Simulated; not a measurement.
The cost of calculations on PtP2H6

PtP2H6 has 9 atoms, and is taken here with a charge of −1 and with spin multiplicity 2. A run at the PBE0-D4/def2-TZVPD level (183 basis functions) finished in 17 s, on 4 threads of an AMD EPYC 7B13 (Zen 3), building on an earlier run. Every run below took under a minute.

Neighbour distances: Pt–P 2.24 Å, P–H 1.42 Å. Single points, computed with an electronic-structure code. Settings: def2-TZVPD (183 functions); unrestricted; no search from other starts; core potential; started from an earlier run. Hardware for each run: 4 threads of an AMD EPYC 7B13 (Zen 3).

Method     Energy (hartree)  Wall time
PBE-D4     −805.45061        18 s
r²SCAN-D4  −805.71891        16 s
PBE0-D4    −805.45075        17 s

No ratio to PBE-D4 is drawn for r²SCAN-D4 or PBE0-D4, because of a start from an earlier run. The highest filled level lies above zero in at least one run, where the extra charge is then held only by the finite basis.

The PBE0-D4 run was launched with:
    dft run in.yaml --threads 4 --pin off --events-out ev --progress --plain --max-ram 3916MiB

Each time is the wall time of a single run on a host shared with other jobs, which makes it rough. The times of the program are those of a development build of December 2026. Results belong to these settings; their convergence is not shown here.
